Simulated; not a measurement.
# How long does r²SCAN take for SiSbNO?

SiSbNO (SMILES N#[Si][O+]=[Sb-]) has 4 atoms, and is taken here as neutral and with spin multiplicity 1. A run at the r²SCAN-D4/def2-SVP level (72 basis functions) needed 3.6 s, on 1 thread of an Intel Xeon at 2.5 GHz (Skylake/Cascade Lake). Every run below took under ten seconds.

Neighbour distances: Sb–O 2.09 Å, Si–O 1.56 Å, Si–N 1.56 Å. Single points, computed with an electronic-structure code. Each run used 1 thread of an Intel Xeon at 2.5 GHz (Skylake/Cascade Lake).
- r²SCAN-D4 (def2-SVP, 72 functions; no search from other starts; core potential): 3.6 s; energy −659.37323 hartree
- HF (STO-3G, 46 functions): 5.1 s; energy −6664.27902 hartree

No cost ratio is given, since the runs differ in settings.

The r²SCAN-D4/def2-SVP run was launched with `dft run input.yaml --threads 1 --pin off --max-ram 2610MiB --events-out events.jsonl --progress --plain --runs-dir runs`.

Times are wall-clock times, each measured once on a host shared with other jobs, which makes it rough. The times of the program are those of a development build of December 2026. Unless noted, its times include a search for a lower state from other starts. Results belong to these settings; their convergence is not shown here.
